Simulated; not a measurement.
# What PBE and HSE06 cost for NaAl15N16H

The system is a supercell of composition NaAl15N16H with a charge of +1 per cell. A run at the HSE06 level (33 atoms, 1×1×1 shifted k mesh) took 18 s, on 8 threads of an Arm Neoverse V2, building on an earlier run.

Cell: 33 atoms, edges of 6.260, 6.260 and 10.035 Å, angles of 90°, 90° and 120°, 10.32 Å³ per atom. Single points with forces, computed with an electronic-structure code. Settings: a 1×1×1 shifted k mesh; no spin polarisation. Hardware for each run: 8 threads of an Arm Neoverse V2.

| Method | Basis | Gap (eV) | Largest force (eV/Å) | Wall time | Notes |
| --- | --- | --- | --- | --- | --- |
| PBE | PAW (an earlier set), 550 eV | 0.42 | 0.021 | 2.9 s |  |
| r²SCAN | PAW (an earlier set), 500 eV | 0.46 | 0.440 | 4.0 s |  |
| HSE06 | PAW (an earlier set), 420 eV | 0.89 | 0.461 | 18 s | started from an earlier run; also populations and analysis of states |

No ratio to PBE is drawn for r²SCAN or HSE06, since the runs differ in settings. At one k point in this cell, the results of HSE06 may be off.

The HSE06 run was launched with `dft run input.yaml --threads 8 --pin off --max-ram 19783MiB --backend cpu --events-out ev --progress --plain --runs-dir out`.

Each time is the wall time of a single run on a shared host, where other jobs can slow it. The times of the program are those of a development build of December 2026. Gaps lie between the cell's highest filled and lowest empty level on the k mesh. The 1×1×1 mesh is coarse, and a denser one would cost more. Results belong to these settings; their convergence is not shown here.
